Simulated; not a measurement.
# C4H8B2Cl2 at 2 levels of theory: results, times and hardware

C4H8B2Cl2 (SMILES BCC(=C)CB(Cl)Cl) has 16 atoms, and is taken here as neutral and with spin multiplicity 1. A run at the r²SCAN-D4/def2-SVP level (160 basis functions) took 2.4 s, on 4 threads of an Arm Neoverse V1. Every run below took under ten seconds.

Neighbour distances include: B–Cl 1.72 Å, C–C 1.32 to 1.52 Å, B–C 1.57 to 1.59 Å, C–H 1.08 to 1.10 Å. Single points, run with an electronic-structure code. Hardware for each run: 4 threads of an Arm Neoverse V1.
- r²SCAN-D4 (def2-SVP, 160 functions; no search from other starts): 2.4 s; energy −1126.75775 hartree
- HF (STO-3G, 56 functions): 0.26 s; energy −1112.23291 hartree

No ratio is drawn from the two times, since the runs differ in settings.

The r²SCAN-D4/def2-SVP run was launched with `dft run input.yaml --threads 4 --pin off --max-ram 7830MiB --events-out events.jsonl --progress --plain --runs-dir runs`.

Times are wall-clock times, each measured once on a host shared with other jobs, which makes it rough. The program was a development build of December 2026, and later builds may differ in speed. Unless noted, its times include a search for a lower state from other starts. The results hold for the settings shown, and need not be converged.
